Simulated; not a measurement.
# CuSn2 at 3 levels of theory: results, times and hardware

CuSn2 has 3 atoms, and is taken here with a charge of +1 and with spin multiplicity 3, which need not be its ground state. A run at the PBE0-D4/def2-TZVP level (145 basis functions) needed 4.9 s, on 4 threads of an Arm Neoverse V2.

Neighbour distances: Sn–Sn 2.71 Å, Cu–Sn 2.57 Å. Single points, computed with an electronic-structure code. Settings: def2-TZVP (145 functions); unrestricted; no search from other starts; core potential. Each run used 4 threads of an Arm Neoverse V2.
- PBE-D4 (started from an earlier run): 2.8 s; energy −2068.69557 hartree
- r²SCAN-D4 (started from an earlier run): 7.5 s; energy −2069.07480 hartree
- PBE0-D4: 4.9 s; energy −2068.69447 hartree

No ratio to PBE-D4 is drawn for r²SCAN-D4 or PBE0-D4, because of different settings or a start from an earlier run.

The PBE0-D4 run was launched with `dft run in.yaml --threads 4 --pin off --events-out ev --progress --plain --max-ram 3916MiB`.

Times are wall-clock times, each measured once on a shared host, where other jobs can slow it. The times of the program are those of a development build of December 2026. The results hold for the settings shown, and need not be converged.
